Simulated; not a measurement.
# GaGeNH3: results and run times by method

GaGeNH3 (SMILES [Ga][NH][GeH2]) has 6 atoms, and is taken here as neutral and with spin multiplicity 2. A run at the CCSD(T)/def2-SVP level (93 basis functions) took 23 s, on 1 thread of an Intel Xeon 6975P-C (Granite Rapids). Every run below took under a minute.

Neighbour distances: Ge–N 1.86 Å, Ga–N 1.92 Å, Ge–H 1.57 Å, N–H 1.02 Å. Single points, run with an electronic-structure code. Settings: unrestricted. Each one ran with 1 thread of an Intel Xeon 6975P-C (Granite Rapids).
- MP2 (def2-TZVPP, 169 functions; 19 frozen orbitals): 12 s; energy −4055.48308 hartree, correlation energy −0.65371 hartree
- CCSD(T) (def2-SVP, 93 functions; 19 frozen orbitals): 23 s; energy −4054.85695 hartree, correlation energy −0.60999 hartree

No ratio is drawn from the two times, since the runs differ in settings.

Another geometry was used too. Neighbour distances: Ge–N 1.84 Å, Ga–N 1.94 Å, Ge–H 1.59 to 1.60 Å, N–H 1.01 Å. Single point, computed with an electronic-structure code. Settings: def2-SVP (93 functions); unrestricted; no search from other starts. r²SCAN-D4 took 3.0 s on 1 thread of an Intel Xeon 6975P-C (Granite Rapids). Result: energy −4057.79424 hartree.

The CCSD(T)/def2-SVP run was launched with `dft run input.yaml --threads 1 --pin off --max-ram 2610MiB --events-out events.jsonl --progress --plain --runs-dir runs`.

Each time is the wall time of a single run on a shared host, where other jobs can slow it. The times of the program are those of a development build of December 2026. Unless noted, its times include a search for a lower state from other starts. The results hold for the settings shown, and need not be converged.
